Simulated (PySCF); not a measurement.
# What PBE and CCSD(T) cost for TiH2SCl4

TiH2SCl4 has 8 atoms, and is taken here as neutral and with spin multiplicity 1. A run at the CCSD(T)/def2-SVP level (131 basis functions) needed 2.1 min in PySCF, on 2 threads of an Intel Xeon 6975P-C (Granite Rapids). Every run below took under five minutes.

Neighbour distances: Ti–Cl 2.16 to 2.66 Å, Ti–S 2.45 Å, Cl–H 1.47 Å, S–H 1.35 Å. The geometry comes from a search for a transition state. Single points, run with PySCF 2.14.0. Settings: density fitting. Each run used 2 threads of an Intel Xeon 6975P-C (Granite Rapids).

| Method | Basis | Energy (hartree) | Correlation energy (hartree) | HOMO–LUMO gap (eV) | Dipole (D) | Wall time | Notes |
| --- | --- | --- | --- | --- | --- | --- | --- |
| PBE-D4 | def2-TZVPP (302 functions) | −3088.86585 | – | 2.43 | 1.47 | 26 s |  |
| SVWN5 | def2-TZVPP (302 functions) | −3080.69040 | – | 2.35 | 1.50 | 18 s |  |
| r²SCAN-D4 | def2-TZVPP (302 functions) | −3089.82180 | – | 2.71 | 1.58 | 46 s |  |
| B3LYP-D4 | def2-TZVPP (302 functions) | −3090.08549 | – | 3.98 | 1.58 | 21 s |  |
| PBE0-D4 | def2-TZVPP (302 functions) | −3089.03567 | – | 4.46 | 1.61 | 21 s |  |
| ωB97M-V | def2-TZVPP (302 functions) | −3089.78446 | – | 8.60 | 1.58 | 95 s |  |
| B2PLYP | def2-TZVPP (302 functions) | −3089.16664 | – | – | – | 24 s | 30 frozen orbitals |
| MP2 | def2-TZVPP (302 functions) | −3086.77809 | −1.42475 | – | – | 8.1 s | 30 frozen orbitals |
| CCSD(T) | def2-SVP (131 functions) | −3085.57340 | −1.11979 | – | – | 2.1 min | 30 frozen orbitals |

At the same numerical settings on the same kind of machine, ωB97M-V/def2-TZVPP took about 3.6 times as long as PBE-D4/def2-TZVPP, B2PLYP/def2-TZVPP about as long and MP2/def2-TZVPP about 0.31 times. A ratio under one can come from fewer iterations or a quieter host. No ratio to PBE-D4/def2-TZVPP is drawn for CCSD(T)/def2-SVP, since the runs differ in settings.

The CCSD(T)/def2-SVP run was launched with `python input.py`.

Each time is the wall time of a single run on a host shared with other jobs, which makes it rough. Results belong to these settings; their convergence is not shown here.
